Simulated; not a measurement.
The cost of calculations on MgO6Br2

The system is a crystal of composition MgO6Br2. A run at the r²SCAN level (9 atoms, 6×6×4 k mesh) needed 16 s, on 2 threads of an Intel Xeon Platinum 8375C (Ice Lake).

Cell: 9 atoms, space group C2/m, edges of 5.702, 5.702 and 6.270 Å, angles of 114.1°, 114.1° and 60.1°, 17.33 Å³ per atom. Single points with forces and stress, computed with an electronic-structure code. Settings: no spin polarisation.

Method  Basis        k mesh  Gap (eV)  Pressure (GPa)  Largest force (eV/Å)  Wall time  Hardware                                         Notes
PBE     PAW, 420 eV  4×4×4   3.98      −0.4            0.205                 3.8 s      1 thread, Intel Xeon 6975P-C (Granite Rapids)
r²SCAN  PAW, 500 eV  6×6×4   4.61      −4.2            0.828                 16 s       2 threads, Intel Xeon Platinum 8375C (Ice Lake)  also populations

No ratio is drawn from the two times, since the runs differ in hardware and settings.

The r²SCAN run was launched with:
    dft run input.yaml --threads 2 --pin off --max-ram 3584MiB --backend cpu --events-out ev --progress --plain --runs-dir out

Times are wall-clock times, each measured once on a shared host, where other jobs can slow it. The program was a development build of December 2026, and later builds may differ in speed. Gaps are read on the k mesh, which can miss the band edges. Results belong to these settings; their convergence is not shown here.
